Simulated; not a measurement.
# The cost of calculations on Sn3S5

The system is a crystal of composition Sn3S5. A run at the r²SCAN level (8 atoms, 6×6×6 k mesh) needed 32 s, on 1 thread of an Intel Xeon Platinum 8259CL (Cascade Lake). Every run below took under a minute.

Cell: 8 atoms, space group Pm-3m, edges of 5.676 Å, angles of 90°, 22.86 Å³ per atom. Single points with forces and stress, computed with an electronic-structure code. Settings: a 6×6×6 k mesh; no spin polarisation. Each one ran with 1 thread of an Intel Xeon Platinum 8259CL (Cascade Lake).
- PBE (plane waves to 420 eV with PAW): 14 s; no gap, pressure 0.1 GPa
- r²SCAN (plane waves to 500 eV with PAW): 32 s; no gap, pressure −1.4 GPa

No ratio is drawn from the two times, since the runs differ in settings.

The r²SCAN run was launched with `dft run input.yaml --threads 1 --pin off --max-ram 2560MiB --backend cpu --events-out ev --progress --plain --runs-dir out`.

Each time is the wall time of a single run on a host shared with other jobs, which makes it rough. The times of the program are those of a development build of December 2026. Results belong to these settings; their convergence is not shown here.
